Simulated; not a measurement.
# How long does PBE0 take for Au3H2?

Au3H2 has 5 atoms, and is taken here as neutral and with spin multiplicity 2. A run at the PBE0-D4/def2-TZVP level (132 basis functions) took 9.0 s, on 2 threads of an Intel Xeon Platinum 8375C (Ice Lake), building on an earlier run. Every run below took under ten seconds.

Neighbour distances: Au–Au 2.65 Å, Au–H 1.65 to 1.80 Å. Single points, run with an electronic-structure code. Settings: def2-TZVP (132 functions); unrestricted; no search from other starts; core potential; started from an earlier run. Each run used 2 threads of an Intel Xeon Platinum 8375C (Ice Lake).
- PBE-D4: 4.7 s; energy −408.54809 hartree
- r²SCAN-D4: 8.0 s; energy −408.59427 hartree
- PBE0-D4: 9.0 s; energy −408.39354 hartree

No ratio to PBE-D4 is drawn for r²SCAN-D4 or PBE0-D4, because of a start from an earlier run.

The PBE0-D4 run was launched with `dft run in.yaml --threads 2 --pin off --events-out ev --progress --plain --max-ram 4352MiB`.

Each time is the wall time of a single run on a host shared with other jobs, which makes it rough. The program was a development build of December 2026, and later builds may differ in speed. The results hold for the settings shown, and need not be converged.
